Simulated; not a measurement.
# C6H4ClNO2 at 3 levels of theory: results, times and hardware

C6H4ClNO2 (SMILES NC1=CC(=O)C(Cl)=CC1=O) has 14 atoms, and is taken here as neutral and with spin multiplicity 1. A run at the CCSD(T)/def2-SVP level (164 basis functions) finished in 3.8 min, on 2 threads of an Intel Xeon at 2.5 GHz (Skylake/Cascade Lake). Every run below took under five minutes.

Neighbour distances include: C–Cl 1.72 Å, C–O 1.22 Å, C–N 1.35 Å, C–C 1.35 to 1.52 Å. Single points, run with an electronic-structure code. Hardware for each run: 2 threads of an Intel Xeon at 2.5 GHz (Skylake/Cascade Lake).
- MP2 (def2-TZVPP, 377 functions; 14 frozen orbitals): 96 s; energy −895.13700 hartree, correlation energy −1.77168 hartree
- CCSD(T) (def2-SVP, 164 functions; 14 frozen orbitals): 3.8 min; energy −894.22772 hartree, correlation energy −1.52351 hartree

No ratio is drawn from the two times, since the runs differ in settings.

Another geometry was used too. Neighbour distances include: C–Cl 1.70 Å, C–O 1.22 Å, C–N 1.34 Å, C–C 1.34 to 1.51 Å. Single point, run with an electronic-structure code. Settings: def2-SVP (164 functions); no search from other starts. r²SCAN-D4 took 7.2 s on 2 threads of an Intel Xeon at 2.5 GHz (Skylake/Cascade Lake). Result: energy −895.70570 hartree, HOMO–LUMO gap 1.96 eV.

The CCSD(T)/def2-SVP run was launched with `dft run input.yaml --threads 2 --pin off --max-ram 5220MiB --events-out events.jsonl --progress --plain --runs-dir runs`.

Times are wall-clock times, each measured once on a shared host, where other jobs can slow it. The program was a development build of December 2026, and later builds may differ in speed. Unless noted, its times include a search for a lower state from other starts. The results hold for the settings shown, and need not be converged.
